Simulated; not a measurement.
# How long does CCSD(T) take for C2H3ClFIn?

C2H3ClFIn (SMILES C=[CH][In]([F])[Cl]) has 8 atoms, and is taken here as neutral and with spin multiplicity 1. A run at the CCSD(T)/def2-SVP level (101 basis functions) finished in 6.9 s, on 2 threads of an Intel Xeon 6975P-C (Granite Rapids).

Neighbour distances include: In–Cl 2.35 Å, In–F 1.97 Å, In–C 2.13 Å, C–C 1.34 Å. Single points, computed with an electronic-structure code. Settings: core potential. Each one ran with 2 threads of an Intel Xeon 6975P-C (Granite Rapids).
- PBE0 (def2-TZVPD, 243 functions; also forces): 6.6 s; energy −827.99318 hartree, HOMO–LUMO gap 6.76 eV, dipole 4.27 D
- MP2 (def2-TZVPP, 227 functions; 12 frozen orbitals): 4.2 s; energy −826.81558 hartree, correlation energy −1.03790 hartree
- CCSD(T) (def2-SVP, 101 functions; 12 frozen orbitals): 6.9 s; energy −826.11893 hartree, correlation energy −0.72324 hartree

No ratio to PBE0/def2-TZVPD is drawn for MP2/def2-TZVPP or CCSD(T)/def2-SVP, since the runs differ in settings.

Another geometry was used too. Neighbour distances include: In–Cl 2.32 Å, In–F 1.99 Å, In–C 2.23 Å, C–C 1.31 Å. Single point, run with an electronic-structure code. Settings: def2-SVP (101 functions); no search from other starts; core potential. r²SCAN-D4 took 0.98 s on 2 threads of an Intel Xeon 6975P-C (Granite Rapids). Result: energy −827.90066 hartree, HOMO–LUMO gap 4.87 eV.

The CCSD(T)/def2-SVP run was launched with `dft run input.yaml --threads 2 --pin off --max-ram 4350MiB --events-out events.jsonl --progress --plain --runs-dir runs`.

Times are wall-clock times, each measured once on a shared host, where other jobs can slow it. The times of the program are those of a development build of December 2026. Unless noted, its times include a search for a lower state from other starts. The results hold for the settings shown, and need not be converged.
